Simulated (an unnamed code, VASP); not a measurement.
# Timings for C: PBE, HSE06 and more

The system is a periodic cell of composition C. A run at the HSE06 level (32 atoms, 1×1×1 shifted k mesh) finished in 2.5 min in VASP, with 1 MPI rank on an AMD EPYC (Zen 5).

Cell: 32 atoms, space group Fd-3m, edges of 6.186 Å, angles of 109.5°, 5.70 Å³ per atom. Single points, computed with VASP 6.6.1. Settings: a 1×1×1 shifted k mesh; no spin polarisation.

| Method | Basis | Gap (eV) | Pressure (GPa) | Wall time | Hardware | Notes |
| --- | --- | --- | --- | --- | --- | --- |
| PBE | PAW (C), 600 eV | 7.80 | −0.2 | 64 s | 1 MPI rank, Intel Xeon (Emerald Rapids) |  |
| r²SCAN | PAW (C), 770 eV | 8.21 | −4.2 | 3.0 min | 1 MPI rank, Intel Xeon | symmetry off; also fields on a grid |
| HSE06 | PAW (C), 520 eV | 9.42 | −11.3 | 2.5 min | 1 MPI rank, AMD EPYC (Zen 5) | PRECFOCK = Fast; symmetry off |

No ratio to PBE is drawn for r²SCAN or HSE06, since the runs differ in hardware and settings. The times of r²SCAN and HSE06 include a first step with PBE, which took 52 s and 33 s.

The cell is the same as above. Single points, computed with the unnamed code. Settings: no spin polarisation.

| Method | Basis | k mesh | Gap (eV) | Hardware |
| --- | --- | --- | --- | --- |
| PBE | PAW (an earlier set), 420 eV | 2×2×2 shifted | 5.46 | 1 × NVIDIA H100 + 2 threads, AMD EPYC 7R13 (Zen 3) |
| r²SCAN | PAW (an earlier set), 500 eV | 1×1×1 shifted | 8.23 | 8 threads, Arm Neoverse V1 |
| r²SCAN | PAW (an earlier set), 500 eV | 1×1×1 shifted | 8.23 | 1 × NVIDIA H100 + 2 threads, AMD EPYC 7R13 (Zen 3) |

No ratio to PBE is drawn for r²SCAN (CPU) or r²SCAN (GPU), since the runs differ in hardware or settings.

Each step of the HSE06 run was launched with `mpirun -np 1 vasp_std > vasp.out`.

Times are wall-clock times, each measured once on a shared host, where other jobs can slow it. The unnamed code was a development build of December 2026. Gaps are read on the k mesh, which can miss the band edges. The 1×1×1 mesh is coarse, and a denser one would cost more. The results hold for the settings shown, and need not be converged.
